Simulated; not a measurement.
# PbSnF4 at 2 levels of theory: results, times and hardware

The system is a crystal of composition PbSnF4. A relaxation of cell and atoms at the r²SCAN level (12 atoms, 4×4×2 k mesh) finished in 54 s, on 1 thread of an AMD EPYC 9R45 (Zen 5). Every run below took under a minute.

Starting cell: 12 atoms, space group P4/nmm, edges of 4.368, 4.368 and 11.085 Å, angles of 90°, 17.63 Å³ per atom. Relaxations of cell and atoms, computed with an electronic-structure code. Settings: no spin polarisation.

| Method | Basis | k mesh | Relaxed volume (Å³/atom) | Gap (eV) | Wall time | Hardware |
| --- | --- | --- | --- | --- | --- | --- |
| PBEsol | PAW, 420 eV | 6×6×2 | 16.08 | 3.34 | 52 s | 4 threads, Arm Neoverse V2 |
| r²SCAN | PAW, 500 eV | 4×4×2 | 16.27 | 3.85 | 54 s | 1 thread, AMD EPYC 9R45 (Zen 5) |

No ratio is drawn from the two times, since the runs differ in hardware and settings.

The r²SCAN run was launched with `dft run input.yaml --threads 1 --pin off --max-ram 2560MiB --backend cpu --events-out ev --progress --plain --runs-dir out`.

Times are wall-clock times, each measured once on a host shared with other jobs, which makes it rough. The times of the program are those of a development build of December 2026. Gaps are read on the k mesh, which can miss the band edges. Results belong to these settings; their convergence is not shown here.
